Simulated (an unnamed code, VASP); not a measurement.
# Timings for Si6C6H4: PBEsol and HSE06

The system is a slab of composition Si6C6H4. A run at the HSE06 level (16 atoms, 4×3×1 k mesh) finished in 24 min in VASP, with 1 MPI rank on an Intel Xeon.

Cell: 16 atoms, edges of 3.081, 4.357 and 23.202 Å, angles of 90°. Single points with forces and stress, run with VASP 6.6.1. Settings: plane waves to 520 eV with PAW (C, H, Si); no spin polarisation.

| Method | k mesh | Gap (eV) | Largest force (eV/Å) | Wall time | Hardware | Notes |
| --- | --- | --- | --- | --- | --- | --- |
| PBEsol | 6×4×1 | 1.90 | 0.038 | 3.8 min | 1 MPI rank, Intel Xeon Platinum 8488C (Sapphire Rapids) |  |
| HSE06 | 4×3×1 | 2.96 | 0.347 | 24 min | 1 MPI rank, Intel Xeon | PRECFOCK = Fast |

No ratio is drawn from the two times, since the runs differ in hardware and settings. The time of HSE06 includes a first step with PBE, which took 2.5 min.

The cell is the same as above. Single point with forces, populations and analysis of states, run with the unnamed code. Settings: plane waves to 420 eV with PAW; a 4×3×1 k mesh; no spin polarisation. HSE06 result: gap 2.95 eV, largest force 0.380 eV/Å.

Each step of the HSE06 (VASP) run was launched with `mpirun -np 1 vasp_std > vasp.out`.

Each time is the wall time of a single run on a shared host, where other jobs can slow it. Gaps lie between the cell's highest filled and lowest empty level on the k mesh. The results hold for the settings shown, and need not be converged.
